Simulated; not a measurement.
# CuCl at 3 levels of theory: results, times and hardware

The system is a crystal of composition CuCl. A run at the HSE06 level (2 atoms, 4×4×4 k mesh) took 7.7 s, on 4 threads of an Arm Neoverse N1.

Cell: 2 atoms, space group Pm-3m, edges of 3.174 Å, angles of 90°, 15.99 Å³ per atom. Single points with forces and stress, run with an electronic-structure code. Settings: no spin polarisation.

| Method | Basis | k mesh | Gap (eV) | Pressure (GPa) | Wall time | Hardware | Notes |
| --- | --- | --- | --- | --- | --- | --- | --- |
| PBE | PAW, 420 eV | 8×8×8 | none | 1.6 | 0.95 s | 2 threads, Arm Neoverse V1 | also bands on a path |
| r²SCAN | PAW, 500 eV | 6×6×6 | 0.51 | 0.0 | 1.3 s | 2 threads, Arm Neoverse V1 |  |
| HSE06 | PAW, 420 eV | 4×4×4 | 1.84 | 2.6 | 7.7 s | 4 threads, Arm Neoverse N1 |  |

No ratio to PBE is drawn for r²SCAN or HSE06, since the runs differ in hardware or settings.

The HSE06 run was launched with `dft run input.yaml --threads 4 --pin off --max-ram 3686MiB --backend cpu --events-out ev --progress --plain --runs-dir out`.

Each time is the wall time of a single run on a shared host, where other jobs can slow it. The program was a development build of December 2026, and later builds may differ in speed. Gaps are read on the k mesh, which can miss the band edges. Results belong to these settings; their convergence is not shown here.
